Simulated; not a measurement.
# C2H7BClN at 12 levels of theory: results, times and hardware

C2H7BClN has 12 atoms, and is taken here as neutral and with spin multiplicity 1. A run at the CCSD(T)/def2-TZVPP level (264 basis functions) took 26 s, on 8 threads of an Intel Xeon 6975P-C (Granite Rapids).

Neighbour distances include: B–Cl 1.77 Å, C–N 1.46 Å, B–N 1.54 Å, B–C 1.46 Å. No bond of normal length joins C2H6BClN and H, which come within 1.33 Å. The geometry comes from a search for a transition state. Single points, run with an electronic-structure code. Each run used 8 threads of an Intel Xeon 6975P-C (Granite Rapids).

| Method | Basis | Energy (hartree) | Correlation energy (hartree) | HOMO–LUMO gap (eV) | Wall time | Notes |
| --- | --- | --- | --- | --- | --- | --- |
| LDA | def2-TZVPP (264 functions) | −617.31076 | – | – | 0.55 s |  |
| PBE-D4 | def2-TZVPP (264 functions) | −619.88210 | – | – | 0.85 s |  |
| B97M-V | def2-TZVPP (264 functions) | −620.16224 | – | – | 2.3 s |  |
| r²SCAN-D4 | def2-TZVPP (264 functions) | −620.15371 | – | – | 1.6 s |  |
| HF | STO-3G (36 functions) | −611.49156 | – | – | 0.10 s |  |
| B3LYP-D4 | def2-TZVPP (264 functions) | −620.31703 | – | – | 1.0 s |  |
| PBE0-D4 | def2-TZVPP (264 functions) | −619.93756 | – | 6.29 | 1.1 s |  |
| ωB97M-V | def2-TZVPP (264 functions) | −620.17120 | – | – | 2.2 s |  |
| PBE-QIDH | def2-TZVPP (264 functions) | −619.82147 | – | – | 1.9 s | 9 frozen orbitals |
| MP2 | def2-QZVPP (508 functions) | −619.43201 | −0.94285 | – | 11 s | 9 frozen orbitals |
| RPA@PBE | def2-TZVPP (264 functions) | −619.86366 | −1.44572 | – | 2.0 s | 9 frozen orbitals |
| CCSD(T) | def2-TZVPP (264 functions) | −619.43449 | −0.96547 | – | 26 s | 9 frozen orbitals |

On like hardware and at like settings, PBE-QIDH/def2-TZVPP took about 0.84 times as long as B97M-V/def2-TZVPP, RPA@PBE/def2-TZVPP about 0.88 times and CCSD(T)/def2-TZVPP about 11 times. A ratio under one can come from fewer iterations or a quieter host. No ratio to B97M-V/def2-TZVPP is drawn for MP2/def2-QZVPP, since the runs differ in settings.

The CCSD(T)/def2-TZVPP run was launched with `dft run in.yaml --threads 8 --pin off --events-out ev --progress --plain --max-ram 19148MiB`.

Each time is the wall time of a single run on a host shared with other jobs, which makes it rough. The program was a development build of December 2026, and later builds may differ in speed. Unless noted, its times include a search for a lower state from other starts. Results belong to these settings; their convergence is not shown here.
